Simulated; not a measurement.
# How long does CCSD(T) take for Na6Zr?

Na6Zr has 7 atoms, and is taken here as neutral and with spin multiplicity 5, which need not be its ground state. A run at the CCSD(T)/def2-SVP level (121 basis functions) finished in 2.4 min, on 4 threads of an Intel Xeon 6975P-C (Granite Rapids), building on an earlier run. Every run below took under five minutes.

Neighbour distances: Na–Zr 3.36 to 3.41 Å, Na–Na 3.48 to 3.55 Å. Single points, run with an electronic-structure code. Settings: unrestricted; no search from other starts; core potential; started from an earlier run. Each one ran with 4 threads of an Intel Xeon 6975P-C (Granite Rapids).

| Method | Basis | Energy (hartree) | Correlation energy (hartree) | Wall time | Notes |
| --- | --- | --- | --- | --- | --- |
| PBE-D4 | def2-TZVP (232 functions) | −1020.09081 | – | 8.0 s |  |
| r²SCAN-D4 | def2-TZVP (232 functions) | −1020.58996 | – | 53 s |  |
| HF | def2-TZVP (232 functions) | −1017.61695 | – | 71 s |  |
| PBE0-D4 | def2-TZVP (232 functions) | −1020.14360 | – | 24 s |  |
| ωB97M-V | def2-TZVP (232 functions) | −1020.55292 | – | 2.1 min |  |
| MP2 | def2-TZVP (232 functions) | −1018.90526 | −1.28826 | 52 s | 6 frozen orbitals |
| CCSD(T) | def2-SVP (121 functions) | −1017.55788 | −0.31112 | 2.4 min | 6 frozen orbitals |

No ratio to PBE-D4/def2-TZVP is drawn for the higher levels, because of different settings or a start from an earlier run. ⟨S²⟩ of the unrestricted determinant reaches 7.35, against 6.00 for a pure spin state. The T1 diagnostic reaches 0.053, so coupled cluster is less dependable here than usual.

The CCSD(T)/def2-SVP run was launched with `dft run in.yaml --threads 4 --pin off --events-out ev --progress --plain --max-ram 8704MiB`.

Each time is the wall time of a single run on a shared host, where other jobs can slow it. The times of the program are those of a development build of December 2026. Results belong to these settings; their convergence is not shown here.
